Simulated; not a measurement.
# What r²SCAN and CCSD(T) cost for C5H8ClFO

C5H8ClFO (SMILES CC(C)(CF)C(=O)Cl) has 16 atoms, and is taken here as neutral and with spin multiplicity 1. A run at the CCSD(T)/def2-SVP level (156 basis functions) needed 58 s, on 4 threads of an Arm Neoverse V1. Every run below took under a minute.

Neighbour distances include: C–Cl 1.79 Å, C–F 1.37 Å, C–O 1.18 Å, C–C 1.52 to 1.53 Å. Single points, computed with an electronic-structure code. Each one ran with 4 threads of an Arm Neoverse V1.
- PBE0 (def2-SVPD, 237 functions; also forces): 8.7 s; energy −829.67700 hartree, HOMO–LUMO gap 7.33 eV, dipole 1.50 D
- MP2 (def2-TZVPP, 371 functions; 12 frozen orbitals): 13 s; energy −829.47935 hartree, correlation energy −1.51848 hartree
- CCSD(T) (def2-SVP, 156 functions; 12 frozen orbitals): 58 s; energy −828.67747 hartree, correlation energy −1.30271 hartree

No ratio to PBE0/def2-SVPD is drawn for MP2/def2-TZVPP or CCSD(T)/def2-SVP, since the runs differ in settings.

Another geometry was used too. Neighbour distances include: C–Cl 1.76 Å, C–F 1.37 Å, C–O 1.19 Å, C–C 1.51 to 1.54 Å. Single point, run with an electronic-structure code. Settings: def2-SVP (156 functions); no search from other starts. r²SCAN-D4 took 2.4 s on 4 threads of an Arm Neoverse V1. Result: energy −829.97931 hartree.

The CCSD(T)/def2-SVP run was launched with `dft run input.yaml --threads 4 --pin off --max-ram 7830MiB --events-out events.jsonl --progress --plain --runs-dir runs`.

Each time is the wall time of a single run on a host shared with other jobs, which makes it rough. The program was a development build of December 2026, and later builds may differ in speed. Unless noted, its times include a search for a lower state from other starts. Results belong to these settings; their convergence is not shown here.
